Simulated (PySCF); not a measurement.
# How long does B3LYP take for C8H5N3O?

C8H5N3O (SMILES COc1cc(C#N)nc(C#N)c1) has 17 atoms, and is taken here as neutral and with spin multiplicity 1. An NMR calculation at the B3LYP/pcSseg-1 level (229 basis functions) finished in 1.8 min in PySCF, on 1 thread of an Intel Xeon Platinum 8375C (Ice Lake). Every run below took under five minutes.

Neighbour distances: C–O 1.34 to 1.41 Å, C–N 1.14 to 1.33 Å, C–C 1.39 to 1.42 Å, C–H 1.08 to 1.10 Å. NMR calculations, run with PySCF 2.14.0 (with in-house routines). Settings: pcSseg-1 (229 functions); density fitting. Each one ran with 1 thread of an Intel Xeon Platinum 8375C (Ice Lake).
- PBE: 3.1 min; mean C shielding 59.4 ppm, mean H shielding 26.33 ppm, HOMO–LUMO gap 3.92 eV
- B3LYP: 1.8 min; mean C shielding 56.3 ppm, mean H shielding 26.50 ppm, HOMO–LUMO gap 5.49 eV
- PBE0 (also fields on a grid): 1.9 min; mean C shielding 61.5 ppm, mean H shielding 26.33 ppm, HOMO–LUMO gap 5.89 eV

No ratio to PBE is drawn for B3LYP or PBE0, because of different settings or possibly different loads on the hosts. A busy host probably lengthened the runs of PBE, B3LYP and PBE0.

Each time is the wall time of a single run on a host shared with other jobs, which makes it rough. The results hold for the settings shown, and need not be converged.
